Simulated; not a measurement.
# Timings for C2H5AlCl: HF and r²SCAN

C2H5AlCl has 9 atoms, and is taken here as neutral and with spin multiplicity 2. A run at the r²SCAN-D4/def2-SVP level (89 basis functions) needed 3.6 s, on 2 threads of an Arm Neoverse V1. Every run below took under ten seconds.

Neighbour distances include: Al–Cl 2.33 Å, C–Cl 1.79 Å, Al–C 1.99 Å, C–C 1.49 Å. Single points, computed with an electronic-structure code. Settings: unrestricted. Hardware for each run: 2 threads of an Arm Neoverse V1.
- r²SCAN-D4 (def2-SVP, 89 functions; no search from other starts): 3.6 s; energy −781.38774 hartree
- HF (STO-3G, 33 functions): 0.20 s; energy −771.26575 hartree

No ratio is drawn from the two times, since the runs differ in settings.

The r²SCAN-D4/def2-SVP run was launched with `dft run input.yaml --threads 2 --pin off --max-ram 4350MiB --events-out events.jsonl --progress --plain --runs-dir runs`.

Each time is the wall time of a single run on a shared host, where other jobs can slow it. The program was a development build of December 2026, and later builds may differ in speed. Unless noted, its times include a search for a lower state from other starts. Results belong to these settings; their convergence is not shown here.
